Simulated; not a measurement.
# C12H16F6MnO6 at 6 levels of theory: results, times and hardware

C12H16F6MnO6 has 41 atoms, and is taken here as neutral and with spin multiplicity 6, which need not be its ground state. A run at the MP2/def2-SVP level (447 basis functions) took 13 s, on one NVIDIA H100 GPU and 4 threads of an AMD EPYC 7R13 (Zen 3), building on an earlier run. Every run below took under a minute.

Neighbour distances include: Mn–O 2.08 to 2.25 Å, C–F 1.35 to 1.36 Å, C–O 1.27 to 1.43 Å, C–C 1.40 to 1.54 Å. Single points, run with an electronic-structure code. Settings: unrestricted; no search from other starts. Each one ran with one NVIDIA H100 GPU and 4 threads of an AMD EPYC 7R13 (Zen 3).
- PBE-D4 (def2-TZVP, 885 functions; density fitting; started from an earlier run; also forces): 13 s; energy −2667.29624 hartree, dipole 3.32 D
- r²SCAN-D4 (def2-TZVP, 885 functions; density fitting; started from an earlier run): 14 s; energy −2668.40287 hartree
- HF (STO-3G, 154 functions): 6.0 s; energy −2627.30912 hartree
- PBE0-D4 (def2-TZVP, 885 functions; density fitting; started from an earlier run): 15 s; energy −2667.33824 hartree
- B2PLYP (def2-TZVP, 885 functions; 29 frozen orbitals; density fitting; started from an earlier run): 27 s; energy −2667.88792 hartree
- MP2 (def2-SVP, 447 functions; 29 frozen orbitals; started from an earlier run): 13 s; energy −2662.29995 hartree, correlation energy −4.06660 hartree

No ratio to PBE-D4/def2-TZVP is drawn for the higher levels, since the runs differ in settings. ⟨S²⟩ of the unrestricted determinant reaches 9.36, against 8.75 for a pure spin state.

The MP2/def2-SVP run was launched with `dft run in.yaml --threads 4 --pin off --events-out ev --progress --plain --max-ram 46080MiB --backend cuda --devices 0, --max-vram 37GiB`.

Times are wall-clock times, each measured once on a shared host, where other jobs can slow it. Other jobs may have used the GPU too. The program was a development build of December 2026, and later builds may differ in speed. The results hold for the settings shown, and need not be converged.
